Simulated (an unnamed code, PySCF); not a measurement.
# C4H9N at 3 levels of theory: results, times and hardware

C4H9N (SMILES C=CC(C)N) has 14 atoms, and is taken here as neutral and with spin multiplicity 1. A TDDFT calculation at the PBE0/def2-SVPD level (172 basis functions) took 20 s in PySCF, on 1 thread of an Arm Neoverse V1.

Neighbour distances: C–N 1.46 Å, C–C 1.32 to 1.54 Å, N–H 1.01 to 1.02 Å, C–H 1.08 to 1.10 Å. TDDFT calculations with polarisability, run with PySCF 2.14.0 (with in-house routines). Settings: density fitting. Each one ran with 1 thread of an Arm Neoverse V1.

| Method | Basis | Lowest singlet excitation (eV) | HOMO–LUMO gap (eV) | Wall time | Notes |
| --- | --- | --- | --- | --- | --- |
| B97-2 | 6-311+G(2d,p) (189 functions) | 5.73 | 6.80 | 14 s | 1 singlet and 2 triplets |
| PBE0 | def2-SVPD (172 functions) | 5.94 | 7.23 | 20 s | 6 singlets and 2 triplets; also fields on a grid |

No ratio is drawn from the two times, since the runs differ in settings.

Neighbour distances at the start: C–N 1.47 Å, C–C 1.29 to 1.58 Å, N–H 0.99 to 1.02 Å, C–H 1.04 to 1.16 Å. Geometry optimisation, run with the unnamed code. Settings: STO-3G (34 functions), PBE-D4. Result: energy −209.65487 hartree, dipole 1.66 D.

Times are wall-clock times, each measured once on a host shared with other jobs, which makes it rough. Results belong to these settings; their convergence is not shown here.
